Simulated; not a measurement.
# What PBE and r²SCAN cost for CaTaO3

The system is a crystal of composition CaTaO3. A run at the r²SCAN level (10 atoms, 8×8×8 k mesh) took 70 s, on 1 thread of an Intel Xeon Platinum 8259CL (Cascade Lake).

Cell: 10 atoms, space group Imma, edges of 5.617 Å, angles of 119.5°, 90.7° and 119.8°, 12.60 Å³ per atom. Single points with forces and stress, run with an electronic-structure code. Settings: an 8×8×8 k mesh; no spin polarisation. Each one ran with 1 thread of an Intel Xeon Platinum 8259CL (Cascade Lake).
- PBE (plane waves to 420 eV with PAW; also bands on a path, DOS, Bader charges, populations and fields on a grid): 4.6 min; no gap, pressure 0.0 GPa, largest force 0.002 eV/Å
- r²SCAN (plane waves to 500 eV with PAW): 70 s; no gap, pressure −4.4 GPa, largest force 0.080 eV/Å

No ratio is drawn from the two times, since the runs differ in settings.

The r²SCAN run was launched with `dft run input.yaml --threads 1 --pin off --max-ram 2560MiB --backend cpu --events-out ev --progress --plain --runs-dir out`.

Times are wall-clock times, each measured once on a host shared with other jobs, which makes it rough. The times of the program are those of a development build of December 2026. Results belong to these settings; their convergence is not shown here.
